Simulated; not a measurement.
# What PBE and G₀W₀@PBE cost for SrTiN2

The system is a crystal of composition SrTiN2. A run at the G₀W₀@PBE level (4 atoms, 6×6×2 k mesh) finished in 12 min, on 2 threads of an Arm Neoverse V2.

Cell: 4 atoms, space group P3m1, edges of 3.549, 3.549 and 6.057 Å, angles of 90°, 90° and 120°, 16.51 Å³ per atom. Single points, computed with an electronic-structure code. Settings: no spin polarisation.

| Method | Basis | k mesh | Gap (eV) | Pressure (GPa) | Largest force (eV/Å) | Wall time | Hardware | Notes |
| --- | --- | --- | --- | --- | --- | --- | --- | --- |
| PBE | PAW, 420 eV | 12×12×4 | 1.45 | 1.6 | 0.335 | 19 s | 2 threads, Arm Neoverse N1 | also forces, stress, bands on a path and fields on a grid |
| r²SCAN | PAW, 500 eV | 12×12×4 | 1.69 | 0.0 | 0.000 | 28 s | 2 threads, Arm Neoverse N1 | also forces, stress and bands on a path |
| HSE06 | PAW, 420 eV | 6×6×4 | 2.49 | −1.4 | 0.538 | 3.0 min | 2 threads, Arm Neoverse N1 | also forces, stress, bands on a path and fields on a grid |
| PBE0 | PAW, 420 eV | 6×6×4 | 3.22 | −1.4 | 0.568 | 3.1 min | 2 threads, Arm Neoverse N1 | also forces, stress, bands on a path and fields on a grid |
| G₀W₀@HSE06 | PAW, 420 eV | 6×6×2 | 2.92 | – | – | 3.8 min | 2 threads, Arm Neoverse V2 | 248 empty bands; screening to 140 eV; contour deformation |
| G₀W₀@LDA | PAW, 420 eV | 6×6×2 | 2.63 | – | – | 2.5 min | 2 threads, Arm Neoverse V2 | 248 empty bands; screening to 140 eV; contour deformation |
| G₀W₀@PBE | PAW, 420 eV | 6×6×2 | 2.67 | – | – | 12 min | 2 threads, Arm Neoverse V2 | 456 empty bands; screening to 210 eV; contour deformation |

No ratio to PBE is drawn for the higher levels, since the runs differ in hardware or settings. The 2.92 eV of G₀W₀@HSE06 is a quasiparticle gap; its starting point has 2.49 eV.

The starting cell is the same as above. Relaxation of cell and atoms, run with an electronic-structure code. Settings: plane waves to 420 eV with PAW; a 6×6×4 k mesh; no spin polarisation. HSE06 took 9.7 min on 2 threads of an Arm Neoverse N1. Result: relaxed volume 16.40 Å³/atom, gap 2.56 eV.

Starting cell: 4 atoms, space group P3m1, edges of 3.572, 3.572 and 6.065 Å, angles of 90°, 90° and 120°, 16.76 Å³ per atom. Relaxations of cell and atoms, computed with an electronic-structure code. Settings: a 12×12×4 k mesh; no spin polarisation. Each run used 2 threads of an Arm Neoverse N1.

| Method | Basis | Relaxed volume (Å³/atom) | Gap (eV) | Wall time | Notes |
| --- | --- | --- | --- | --- | --- |
| LDA | PAW, 420 eV | 15.68 | 1.31 | 80 s | also fields on a grid |
| r²SCAN | PAW, 500 eV | 16.51 | 1.69 | 2.1 min |  |

No cost ratio is given, since the runs differ in settings.

The G₀W₀@PBE run was launched with `dft run input.yaml --threads 2 --pin off --max-ram 3686MiB --backend cpu --events-out ev --progress --plain --runs-dir out`.

Times are wall-clock times, each measured once on a host shared with other jobs, which makes it rough. The times of the program are those of a development build of December 2026. Gaps are read on the k mesh, which can miss the band edges. Results belong to these settings; their convergence is not shown here.
